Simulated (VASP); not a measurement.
# Li2RuBr3: results and run times by method

The system is a crystal of composition Li2RuBr3. A run at the r²SCAN level (6 atoms, 8×8×4 k mesh) needed 74 min in VASP, with 1 MPI rank on an AMD EPYC (Zen 5).

Cell: 6 atoms, space group P-4m2, edges of 4.630, 4.630 and 7.197 Å, angles of 90°, 25.71 Å³ per atom. Single points with forces, stress and populations, computed with VASP 6.6.1. Settings: an 8×8×4 k mesh; spin-polarised.
- PBE (plane waves to 750 eV with PAW (Br, Li_sv, Ru_pv)): 13 min with 1 MPI rank on an Intel Xeon; no gap, pressure 0.0 GPa, largest force 0.007 eV/Å, net moment 0.75 μB
- r²SCAN (plane waves to 830 eV with PAW (Br, Li_sv, Ru_pv)): 74 min with 1 MPI rank on an AMD EPYC (Zen 5); no gap, pressure −0.5 GPa, largest force 0.234 eV/Å, net moment 1.01 μB

No ratio is drawn from the two times, since the runs differ in hardware and settings. The time of r²SCAN includes a first step with PBE, which took 15 min.

Each step of the r²SCAN run was launched with `mpirun -np 1 vasp_std > vasp.out`.

Times are wall-clock times, each measured once on a shared host, where other jobs can slow it. The results hold for the settings shown, and need not be converged.
